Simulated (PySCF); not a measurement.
# HoN3H6 at 4 levels of theory: results, times and hardware

HoN3H6 has 10 atoms, and is taken here as neutral and with spin multiplicity 1. A run at the TPSSh level (105 basis functions) finished in 9.1 s in PySCF, on 2 threads of an Intel Xeon Platinum 8488C (Sapphire Rapids), building on an earlier run. Every run below took under ten seconds.

Neighbour distances: Ho–N 2.18 Å, N–H 1.02 Å. Single points with forces, run with PySCF 2.14.0. Settings: Ho lcecp-1-SVP with ECP56, N def2-SVP, H def2-SVP (105 functions); density fitting; 10 f electrons in the core, outside the multiplicity; started from an earlier run. Each one ran with 2 threads of an Intel Xeon Platinum 8488C (Sapphire Rapids).

| Method | Energy (hartree) | HOMO–LUMO gap (eV) | Dipole (D) | Wall time |
| --- | --- | --- | --- | --- |
| PBE | −205.29997 | 2.92 | 0.10 | 6.4 s |
| TPSS | −205.51887 | 3.22 | 0.11 | 9.7 s |
| TPSSh | −205.49482 | 4.00 | 0.11 | 9.1 s |
| ωB97X | −205.45092 | 9.05 | 0.12 | 7.3 s |

No ratio to PBE is drawn for TPSS, TPSSh or ωB97X, because of a start from an earlier run.

The TPSSh run was launched with `OMP_NUM_THREADS=2 python run.py`.

Times are wall-clock times, each measured once on a host shared with other jobs, which makes it rough. The results hold for the settings shown, and need not be converged.
